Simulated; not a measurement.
# AlI3 at 3 levels of theory: results, times and hardware

AlI3 has 4 atoms, and is taken here as neutral and with spin multiplicity 3, which need not be its ground state. A run at the PBE0-D4/def2-TZVP level (187 basis functions) finished in 18 s, on 4 threads of an Arm Neoverse V1.

Neighbour distances: Al–I 2.46 Å. Single points, computed with an electronic-structure code. Settings: def2-TZVP (187 functions); unrestricted; no search from other starts; core potential. Each run used 4 threads of an Arm Neoverse V1.

| Method | Energy (hartree) | Wall time | Notes |
| --- | --- | --- | --- |
| PBE-D4 | −1135.44229 | 3.8 s | started from an earlier run |
| r²SCAN-D4 | −1135.92332 | 25 s | started from an earlier run |
| PBE0-D4 | −1135.52613 | 18 s |  |

No ratio to PBE-D4 is drawn for r²SCAN-D4 or PBE0-D4, because of different settings or a start from an earlier run.

The PBE0-D4 run was launched with `dft run in.yaml --threads 4 --pin off --events-out ev --progress --plain --max-ram 3916MiB`.

Each time is the wall time of a single run on a shared host, where other jobs can slow it. The program was a development build of December 2026, and later builds may differ in speed. Results belong to these settings; their convergence is not shown here.
